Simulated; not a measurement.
# Timings for Li9: PBE, CCSD(T) and more

Li9 has 9 atoms, and is taken here with a charge of +1 and with spin multiplicity 1. A run at the CCSD(T)/def2-TZVPP level (171 basis functions) needed 36 s, on 4 threads of an Arm Neoverse V1, building on an earlier run.

Neighbour distances: Li–Li 2.74 to 3.19 Å. Single points, run with an electronic-structure code. Settings: no search from other starts; started from an earlier run. Each one ran with 4 threads of an Arm Neoverse V1.

| Method | Basis | Energy (hartree) | Correlation energy (hartree) | HOMO–LUMO gap (eV) | Wall time | Notes |
| --- | --- | --- | --- | --- | --- | --- |
| PBE | def2-TZVP (126 functions) | −67.32209 | – | 1.17 | 1.4 s | also forces |
| revPBE | def2-TZVP (126 functions) | −67.52784 | – | 1.18 | 1.2 s |  |
| r²SCAN | def2-TZVP (126 functions) | −67.47096 | – | 1.34 | 2.9 s |  |
| PBE0 | def2-TZVP (126 functions) | −67.35923 | – | 2.18 | 1.0 s |  |
| r²SCAN0 | def2-TZVP (126 functions) | −67.46607 | – | 2.24 | 2.9 s |  |
| CCSD(T) | def2-TZVPP (171 functions) | −67.37817 | −0.48328 | – | 36 s | no frozen orbitals |

No ratio to PBE/def2-TZVP is drawn for the higher levels, since the runs differ in settings.

The CCSD(T)/def2-TZVPP run was launched with `dft run in.yaml --threads 4 --pin off --events-out ev --progress --plain --max-ram 3916MiB`.

Each time is the wall time of a single run on a shared host, where other jobs can slow it. The program was a development build of December 2026, and later builds may differ in speed. The results hold for the settings shown, and need not be converged.
